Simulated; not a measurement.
Timings for C6H8Se: HF and r²SCAN

C6H8Se (SMILES C=C1C=CC[Se]C1) has 15 atoms, and is taken here as neutral and with spin multiplicity 1. A run at the r²SCAN-D4/def2-SVP level (156 basis functions) finished in 2.5 s, on 2 threads of an Intel Xeon 6975P-C (Granite Rapids). Every run below took under ten seconds.

Neighbour distances: C–Se 1.97 Å, C–C 1.33 to 1.49 Å, C–H 1.08 to 1.10 Å. Single points, run with an electronic-structure code. Each one ran with 2 threads of an Intel Xeon 6975P-C (Granite Rapids).

Method     Basis                     Energy (hartree)  HOMO–LUMO gap (eV)  Wall time  Notes
r²SCAN-D4  def2-SVP (156 functions)  −2634.35758       3.32                2.5 s      no search from other starts
HF         STO-3G (56 functions)     −2602.59494       –                   0.40 s

No ratio is drawn from the two times, since the runs differ in settings.

The r²SCAN-D4/def2-SVP run was launched with:
    dft run input.yaml --threads 2 --pin off --max-ram 5220MiB --events-out events.jsonl --progress --plain --runs-dir runs

Each time is the wall time of a single run on a shared host, where other jobs can slow it. The times of the program are those of a development build of December 2026. Unless noted, its times include a search for a lower state from other starts. The results hold for the settings shown, and need not be converged.
